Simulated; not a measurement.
# What r²SCAN and PBE0 cost for Si2H3ClF

Si2H3ClF (SMILES F[SiH]([SiH2+])Cl) has 7 atoms, and is taken here with a charge of +1 and with spin multiplicity 1. A geometry optimisation at the PBE0-D4/def2-TZVP level (160 basis functions) took 87 s, on 2 threads of an Arm Neoverse V1. Every run below took under five minutes.

Neighbour distances: Si–Cl 1.97 Å, Si–Si 2.41 Å, Si–F 1.60 Å, Si–H 1.45 to 1.47 Å. Single points, run with an electronic-structure code. Hardware for each run: 2 threads of an Intel Xeon Platinum 8259CL (Cascade Lake).

| Method | Basis | Energy (hartree) | HOMO–LUMO gap (eV) | Wall time | Notes |
| --- | --- | --- | --- | --- | --- |
| r²SCAN-D4 | def2-SVP (83 functions) | −1140.04988 | 2.79 | 1.3 s | no search from other starts |
| HF | STO-3G (35 functions) | −1125.40362 | – | 0.20 s |  |

No ratio is drawn from the two times, since the runs differ in settings.

Neighbour distances at the start: Si–Cl 1.97 Å, Si–Si 2.41 Å, Si–F 1.60 Å, Si–H 1.45 to 1.47 Å. Geometry optimisation, run with an electronic-structure code. Settings: def2-TZVP (160 functions). PBE0-D4 took 87 s on 2 threads of an Arm Neoverse V1. Result: energy −1140.21215 hartree.

The PBE0-D4/def2-TZVP run was launched with `dft run in.yaml --threads 2 --pin off --events-out ev --progress --plain --max-ram 4352MiB`.

Times are wall-clock times, each measured once on a shared host, where other jobs can slow it. The program was a development build of December 2026, and later builds may differ in speed. Unless noted, its times include a search for a lower state from other starts. Results belong to these settings; their convergence is not shown here.
